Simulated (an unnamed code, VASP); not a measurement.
# CaMgF4: results and run times by method

The system is a crystal of composition CaMgF4. A relaxation of cell and atoms at the r²SCAN+rVV10 level (6 atoms, 4×8×4 k mesh) took 2.3 min in the unnamed code, on 2 threads of an Arm Neoverse V1.

Starting cell: 6 atoms, space group P2/m, edges of 5.188, 3.304 and 5.781 Å, angles of 90°, 97.9° and 90°, 16.36 Å³ per atom. Relaxation of cell and atoms, computed with the unnamed code. Settings: plane waves to 500 eV with PAW; a 4×8×4 k mesh; no spin polarisation. r²SCAN+rVV10 took 2.3 min on 2 threads of an Arm Neoverse V1. Result: relaxed volume 13.52 Å³/atom, gap 7.00 eV.

The cell is the same as at the start above. Single point with forces and stress, computed with VASP 6.6.1. Settings: plane waves to 600 eV with PAW (Ca_sv, F, Mg); a 4×6×4 k mesh; no spin polarisation; PBEsol. Result: gap 6.43 eV, pressure −0.1 GPa, largest force 0.073 eV/Å.

The r²SCAN+rVV10 run was launched with `dft run input.yaml --threads 2 --pin off --max-ram 2211MiB --backend cpu --events-out ev --progress --plain --runs-dir out`.

Times are wall-clock times, each measured once on a host shared with other jobs, which makes it rough. The unnamed code was a development build of December 2026, and later builds may differ in speed. Gaps are read on the k mesh, which can miss the band edges. The results hold for the settings shown, and need not be converged.
